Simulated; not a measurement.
Timings for Ga2P3: PBE, CCSD(T) and more

Ga2P3 has 5 atoms, and is taken here as neutral and with spin multiplicity 2. A run at the CCSD(T)/def2-SVP level (118 basis functions) finished in 56 s, on 4 threads of an Arm Neoverse N1, building on an earlier run.

Neighbour distances: Ga–P 2.19 to 2.58 Å, P–P 2.16 Å. Single points, computed with an electronic-structure code. Settings: unrestricted; no search from other starts; started from an earlier run. Each run used 4 threads of an Arm Neoverse N1.

Method     Basis                      Energy (hartree)  Correlation energy (hartree)  Dipole (D)  Wall time  Notes
PBE-D4     def2-TZVP (207 functions)  −4872.76745       –                             4.43        11 s       also forces
r²SCAN-D4  def2-TZVP (207 functions)  −4873.69610       –                             –           28 s
BHLYP-D4   def2-TZVP (207 functions)  −4873.73084       –                             –           33 s
HSE06-D4   def2-TZVP (207 functions)  −4872.88608       –                             –           29 s
PBE0-D4    def2-TZVP (207 functions)  −4872.90582       –                             –           29 s
CCSD(T)    def2-SVP (118 functions)   −4868.64169       −0.76929                      –           56 s       33 frozen orbitals

No ratio to PBE-D4/def2-TZVP is drawn for the higher levels, since the runs differ in settings. ⟨S²⟩ of the unrestricted determinant reaches 1.55, against 0.75 for a pure spin state. The T1 diagnostic reaches 0.049, so coupled cluster is less dependable here than usual.

The CCSD(T)/def2-SVP run was launched with:
    dft run in.yaml --threads 4 --pin off --events-out ev --progress --plain --max-ram 4787MiB

Times are wall-clock times, each measured once on a shared host, where other jobs can slow it. The times of the program are those of a development build of December 2026. Results belong to these settings; their convergence is not shown here.
